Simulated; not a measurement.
# The cost of calculations on C3H6FI

C3H6FI (SMILES CC(F)CI) has 11 atoms, and is taken here as neutral and with spin multiplicity 1. A run at the CCSD(T)/def2-TZVPP level (258 basis functions) needed 5.6 min, on 4 threads of an Arm Neoverse V2. Every run below took under ten minutes.

Neighbour distances: C–I 2.14 Å, C–F 1.40 Å, C–C 1.51 Å, C–H 1.09 Å. Single points, run with an electronic-structure code. Settings: core potential. Hardware for each run: 4 threads of an Arm Neoverse V2.

| Method | Basis | Energy (hartree) | Correlation energy (hartree) | HOMO–LUMO gap (eV) | Dipole (D) | Wall time | Notes |
| --- | --- | --- | --- | --- | --- | --- | --- |
| LDA | def2-TZVPP (258 functions) | −513.41009 | – | 4.39 | – | 1.3 s |  |
| revPBE-D4 | def2-TZVPP (258 functions) | −515.56971 | – | 4.49 | – | 2.0 s |  |
| B97M-V | def2-TZVPP (258 functions) | −515.52684 | – | 5.03 | – | 11 s |  |
| r²SCAN-D4 | def2-TZVPP (258 functions) | −515.57806 | – | 4.95 | 0.57 | 5.5 s | also forces |
| HSE06-D4 | def2-TZVPP (258 functions) | −515.34144 | – | 5.78 | – | 3.3 s |  |
| PBE0-D4 | def2-TZVPP (258 functions) | −515.35486 | – | 6.55 | – | 3.1 s |  |
| r²SCAN0-D4 | def2-TZVPP (258 functions) | −515.52997 | – | 6.86 | – | 5.5 s |  |
| B2PLYP | def2-TZVPP (258 functions) | −515.24184 | – | – | – | 6.5 s | 8 frozen orbitals |
| MP2 | def2-QZVPP (490 functions) | −514.79489 | −1.49741 | – | – | 26 s | 8 frozen orbitals |
| RPA@PBE | def2-TZVPP (258 functions) | −515.09158 | −1.85857 | – | – | 7.0 s | 8 frozen orbitals |
| CCSD(T) | def2-TZVPP (258 functions) | −514.59706 | −1.31060 | – | – | 5.6 min | 8 frozen orbitals |

At the same numerical settings on the same kind of machine, B2PLYP/def2-TZVPP took about 5.0 times as long as LDA/def2-TZVPP, RPA@PBE/def2-TZVPP about 5.4 times and CCSD(T)/def2-TZVPP about 260 times. No ratio to LDA/def2-TZVPP is drawn for r²SCAN-D4/def2-TZVPP or MP2/def2-QZVPP, since the runs differ in settings.

The CCSD(T)/def2-TZVPP run was launched with `dft run in.yaml --threads 4 --pin off --events-out ev --progress --plain --max-ram 10444MiB`.

Times are wall-clock times, each measured once on a shared host, where other jobs can slow it. The program was a development build of December 2026, and later builds may differ in speed. Unless noted, its times include a search for a lower state from other starts. Results belong to these settings; their convergence is not shown here.
